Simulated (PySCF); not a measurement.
# What WP04 and PBE0 cost for CH6Cl2OSi3

CH6Cl2OSi3 (SMILES CO[SiH]1[SiH](Cl)[SiH]1Cl) has 13 atoms, and is taken here as neutral and with spin multiplicity 1. A run at the PBE0/def2-SVP level (148 basis functions) needed 23 s in PySCF, on 1 thread of an Intel Xeon at 2.5 GHz. Every run below took under five minutes.

Neighbour distances include: Si–Cl 2.06 to 2.09 Å, Si–Si 2.38 to 2.43 Å, Si–O 1.63 Å, C–O 1.39 Å. NMR calculation, computed with PySCF 2.14.0 (with in-house routines). Settings: pcSseg-1 (184 functions); density fitting; continuum solvent, dimethylsulfoxide. WP04 took 66 s on 1 thread of an Intel Xeon at 2.5 GHz. Result: mean C shielding 115.5 ppm, mean H shielding 27.14 ppm, HOMO–LUMO gap 4.11 eV.

The geometry is the same as above. Single point, run with PySCF 2.14.0 (with in-house routines). Settings: def2-SVP (148 functions); density fitting; continuum solvent, dimethylsulfoxide. PBE0 took 23 s on 1 thread of an Intel Xeon at 2.5 GHz. Result: energy −1904.43555 hartree, HOMO–LUMO gap 4.58 eV, dipole 2.64 D.

Times are wall-clock times, each measured once on a shared host, where other jobs can slow it. Results belong to these settings; their convergence is not shown here.
